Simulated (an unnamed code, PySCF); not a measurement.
# How long does CCSD(T) take for GeBr3Cl?

GeBr3Cl (SMILES [Cl][Ge]([Br])([Br])[Br]) has 5 atoms, and is taken here as neutral and with spin multiplicity 1. A run at the CCSD(T)/def2-SVP level (146 basis functions) needed 15 s in the unnamed code, on 4 threads of an Intel Xeon 6975P-C (Granite Rapids).

Neighbour distances: Ge–Br 2.28 Å, Ge–Cl 2.12 Å. Single points, run with the unnamed code. Each run used 4 threads of an Intel Xeon 6975P-C (Granite Rapids).

| Method | Basis | Energy (hartree) | Correlation energy (hartree) | HOMO–LUMO gap (eV) | Dipole (D) | Wall time | Notes |
| --- | --- | --- | --- | --- | --- | --- | --- |
| LDA | def2-TZVPP (234 functions) | −10244.56463 | – | 3.79 | – | 1.1 s |  |
| revPBE-D4 | def2-TZVPP (234 functions) | −10258.97343 | – | 3.99 | – | 1.3 s |  |
| B97M-V | def2-TZVPP (234 functions) | −10257.97185 | – | 4.69 | – | 6.0 s |  |
| r²SCAN-D4 | def2-TZVPP (234 functions) | −10259.78978 | – | 4.45 | 0.29 | 3.9 s | also forces |
| HSE06-D4 | def2-TZVPP (234 functions) | −10258.58046 | – | 5.35 | – | 4.4 s |  |
| PBE0-D4 | def2-TZVPP (234 functions) | −10258.57366 | – | 6.11 | – | 3.9 s |  |
| r²SCANh-D4 | def2-TZVPP (234 functions) | −10259.77906 | – | 5.24 | – | 6.0 s |  |
| B2PLYP | def2-TZVPP (234 functions) | −10258.22137 | – | – | – | 6.0 s | 41 frozen orbitals |
| MP2 | def2-TZVPP (234 functions) | −10253.56582 | −1.24939 | – | – | 4.1 s | 41 frozen orbitals |
| RPA@PBE | def2-TZVPP (234 functions) | −10254.08745 | −1.85844 | – | – | 4.1 s | 41 frozen orbitals |
| CCSD(T) | def2-SVP (146 functions) | −10252.00906 | −1.06832 | – | – | 15 s | 41 frozen orbitals |

On like hardware and at like settings, B2PLYP/def2-TZVPP took about 5.7 times as long as LDA/def2-TZVPP, MP2/def2-TZVPP about 3.9 times and RPA@PBE/def2-TZVPP about 3.9 times. No ratio to LDA/def2-TZVPP is drawn for r²SCAN-D4/def2-TZVPP or CCSD(T)/def2-SVP, since the runs differ in settings.

Neighbour distances: Ge–Br 2.28 Å, Ge–Cl 2.12 Å. Single points, run with PySCF 2.14.0. Settings: def2-TZVPP (234 functions); density fitting. Hardware for each run: 2 threads of an Intel Xeon Platinum 8259CL (Cascade Lake).

| Method | Energy (hartree) | HOMO–LUMO gap (eV) | Dipole (D) | Notes |
| --- | --- | --- | --- | --- |
| PBE-D4 | −10258.21695 | 3.94 | 0.29 |  |
| r²SCAN-D4 | −10259.78947 | 4.45 | 0.29 |  |
| PBE0-D4 | −10258.57380 | 6.11 | 0.31 |  |
| PBE-QIDH | −10257.05746 | – | – | 61 frozen orbitals |

The CCSD(T)/def2-SVP run was launched with `dft run in.yaml --threads 4 --pin off --events-out ev --progress --plain --max-ram 11315MiB`.

Times are wall-clock times, each measured once on a host shared with other jobs, which makes it rough. The unnamed code was a development build of December 2026, and later builds may differ in speed. Unless noted, its times include a search for a lower state from other starts. The results hold for the settings shown, and need not be converged.
